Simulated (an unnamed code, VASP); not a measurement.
# What PBE and PBE0 cost for Tl

The system is a crystal of composition Tl. A run at the PBE0+SOC level (2 atoms, 5×5×3 k mesh) needed 71 s in the unnamed code, on 2 threads of an Intel Xeon Platinum 8259CL (Cascade Lake).

Cell: 2 atoms, space group P6_3/mmc, edges of 3.456, 3.456 and 5.525 Å, angles of 90°, 90° and 120°, 28.57 Å³ per atom. Single points with forces and stress, run with the unnamed code.

| Method | Basis | k mesh | Gap (eV) | Pressure (GPa) | Wall time | Hardware | Notes |
| --- | --- | --- | --- | --- | --- | --- | --- |
| PBE | all-electron LAPW | 9×9×5 | none | 3.4 | 17 s | 1 thread, Arm Neoverse V1 | no spin polarisation; also bands on a path |
| PBEsol | all-electron LAPW | 9×9×5 | none | 0.2 | 17 s | 1 thread, Arm Neoverse V1 | no spin polarisation; also bands on a path |
| r²SCAN | PAW, 500 eV | 9×9×5 | none | 2.1 | 10 s | 2 threads, Arm Neoverse N1 | no spin polarisation; also bands on a path |
| PBE0+SOC | fully relativistic PAW, 420 eV | 5×5×3 | none | 1.3 | 71 s | 2 threads, Intel Xeon Platinum 8259CL (Cascade Lake) | noncollinear spin |

No ratio to PBE is drawn for r²SCAN or PBE0+SOC, since the runs differ in hardware and settings.

The starting cell is the same as above. Relaxations of cell and atoms, run with VASP 6.6.1. Settings: plane waves to 600 eV with PAW (Tl_d); a 15×15×8 k mesh; no spin polarisation.

| Method | Relaxed volume (Å³/atom) | Gap (eV) |
| --- | --- | --- |
| PBE | 31.36 | none |
| r²SCAN | 30.14 | none |

No cost ratio is given, since the runs differ in hardware. The cell relaxes to 30.14 Å³ per atom with r²SCAN, against 31.36 with PBE.

The PBE0+SOC run was launched with `dft run input.yaml --threads 2 --pin off --max-ram 5632MiB --backend cpu --events-out ev --progress --plain --runs-dir out`.

Times are wall-clock times, each measured once on a host shared with other jobs, which makes it rough. The unnamed code was a development build of December 2026, and later builds may differ in speed. With spin, its times can include a search for a lower state. Results belong to these settings; their convergence is not shown here.
